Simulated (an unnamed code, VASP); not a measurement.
# Ti2SiN4: PBEsol and r²SCAN

The system is a crystal of composition Ti2SiN4. A relaxation of cell and atoms at the r²SCAN+rVV10 level (7 atoms, 6×6×6 k mesh) took 78 s in the unnamed code, on 4 threads of an AMD EPYC (Zen 3).

Starting cell: 7 atoms, space group P-42m, edges of 4.543, 4.543 and 4.116 Å, angles of 90°, 12.14 Å³ per atom. Relaxation of cell and atoms, computed with the unnamed code. Settings: plane waves to 500 eV with PAW; a 6×6×6 k mesh; no spin polarisation. r²SCAN+rVV10 took 78 s on 4 threads of an AMD EPYC (Zen 3). Result: relaxed volume 12.13 Å³/atom, gap 1.97 eV.

The cell is the same as at the start above. Single point with forces and stress, computed with VASP 6.6.1. Settings: plane waves to 600 eV with PAW (N, Si, Ti_sv); a 6×6×6 k mesh; no spin polarisation; PBEsol. Result: gap 1.58 eV, pressure 0.1 GPa, largest force 0.021 eV/Å.

The r²SCAN+rVV10 run was launched with `dft run input.yaml --threads 4 --pin off --max-ram 4608MiB --backend cpu --events-out ev --progress --plain --runs-dir out`.

Times are wall-clock times, each measured once on a shared host, where other jobs can slow it. The unnamed code was a development build of December 2026, and later builds may differ in speed. Gaps are read on the k mesh, which can miss the band edges. Results belong to these settings; their convergence is not shown here.
